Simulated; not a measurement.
The cost of calculations on Al8As7H22

Al8As7H22 has 37 atoms, and is taken here with a charge of −1 and with spin multiplicity 3, which need not be its ground state. A run at the PBE0-D4/def2-TZVP level (764 basis functions) took 40 s, on one NVIDIA H100 GPU and 2 threads of an AMD EPYC 7R13 (Zen 3).

Neighbour distances: Al–As 2.47 to 2.56 Å, As–H 1.53 Å, Al–H 1.60 to 1.61 Å. Single points, run with an electronic-structure code. Settings: def2-TZVP (764 functions); unrestricted; no search from other starts; density fitting. Each one ran with one NVIDIA H100 GPU and 2 threads of an AMD EPYC 7R13 (Zen 3).

Method   Energy (hartree)  Wall time  Notes
PBE-D4   −17600.76865      12 s       started from an earlier run
PBE0-D4  −17601.42110      40 s

No cost ratio is given, since the runs differ in settings. The highest filled level lies above zero in at least one run, where the extra charge is then held only by the finite basis.

The PBE0-D4 run was launched with:
    dft run in.yaml --threads 2 --pin off --events-out ev --progress --plain --max-ram 32768MiB --backend cuda --devices 0, --max-vram 18GiB

Times are wall-clock times, each measured once on a host shared with other jobs, which makes it rough. Other jobs may have used the GPU too. The program was a development build of December 2026, and later builds may differ in speed. The results hold for the settings shown, and need not be converged.
